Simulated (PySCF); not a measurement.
# C5H8OS at 2 levels of theory: results, times and hardware

C5H8OS (SMILES CS(=O)C1=CCC1) has 15 atoms, and is taken here as neutral and with spin multiplicity 1. A TDDFT calculation at the PBE0/def2-SVPD level (214 basis functions) needed 35 s in PySCF, on 1 thread of an Arm Neoverse V1. Every run below took under a minute.

Neighbour distances: S–O 1.46 Å, C–S 1.80 to 1.86 Å, C–C 1.33 to 1.55 Å, C–H 1.07 to 1.09 Å. TDDFT calculations with polarisability, run with PySCF 2.14.0 (with in-house routines). Settings: def2-SVPD (214 functions); density fitting. Each run used 1 thread of an Arm Neoverse V1.

| Method | Lowest singlet excitation (eV) | HOMO–LUMO gap (eV) | Wall time | Notes |
| --- | --- | --- | --- | --- |
| B97-D | 4.41 | 4.18 | 39 s | 1 singlet and 2 triplets |
| PBE0 | 5.16 | 6.33 | 35 s | 6 singlets and 2 triplets |

No cost ratio is given, since the runs differ in settings.

Times are wall-clock times, each measured once on a host shared with other jobs, which makes it rough. Results belong to these settings; their convergence is not shown here.
